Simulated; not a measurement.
How long does PBE0 take for Be4Se5?

Be4Se5 has 9 atoms, and is taken here with a charge of +1 and with spin multiplicity 2. A run at the PBE0-D4/def2-TZVP level (316 basis functions) finished in 21 s, on one NVIDIA H100 GPU and 2 threads of an AMD EPYC 7R13 (Zen 3). Every run below took under a minute.

Neighbour distances: Se–Se 2.38 Å, Be–Se 2.13 to 2.22 Å, Be–Be 2.34 Å. Single points, run with an electronic-structure code. Settings: def2-TZVP (316 functions); unrestricted; no search from other starts. Each run used one NVIDIA H100 GPU and 2 threads of an AMD EPYC 7R13 (Zen 3).

Method   Energy (hartree)  Wall time  Notes
BLYP-D4  −12067.06705      12 s       started from an earlier run
PBE-D4   −12064.99346      16 s       started from an earlier run
PBE0-D4  −12065.39429      21 s

No ratio to PBE-D4 is drawn for PBE0-D4, since the runs differ in settings.

The PBE0-D4 run was launched with:
    dft run in.yaml --threads 2 --pin off --events-out ev --progress --plain --max-ram 32768MiB --backend cuda --devices 0, --max-vram 18GiB

Each time is the wall time of a single run on a shared host, where other jobs can slow it. Other jobs may have used the GPU too. The program was a development build of December 2026, and later builds may differ in speed. Results belong to these settings; their convergence is not shown here.
